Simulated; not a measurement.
# Timings for PdAl: PBE and r²SCAN

The system is a periodic cell of composition PdAl. A relaxation of cell and atoms at the r²SCAN level (2 atoms, 6×6×6 k mesh) took 5.7 s, on 1 thread of a virtual AMD Turin (Zen 5). Every run below took under a minute.

Starting cell: 2 atoms, edges of 2.976, 2.976 and 2.986 Å, angles of 90°, 13.22 Å³ per atom. Relaxation of cell and atoms, run with an electronic-structure code. Settings: plane waves to 500 eV with PAW; a 6×6×6 k mesh; no spin polarisation. r²SCAN took 5.7 s on 1 thread of a virtual AMD Turin (Zen 5). Result: relaxed volume 14.22 Å³/atom, no gap.

Starting cell: 6 atoms, space group P4/mmm, edges of 5.036, 5.036 and 7.158 Å, angles of 90°, 30.26 Å³ per atom. Relaxation of cell and atoms, run with an electronic-structure code. Settings: plane waves to 420 eV with PAW; an 8×8×6 k mesh; no spin polarisation. PBE took 31 s on 1 thread of an Intel Xeon 6975P-C (Granite Rapids). Result: relaxed volume 30.28 Å³/atom, no gap.

The r²SCAN run was launched with `dft run input.yaml --threads 1 --pin off --max-ram 2560MiB --backend cpu --events-out ev --progress --plain --runs-dir out`.

Times are wall-clock times, each measured once on a shared host, where other jobs can slow it. The program was a development build of December 2026, and later builds may differ in speed. Results belong to these settings; their convergence is not shown here.
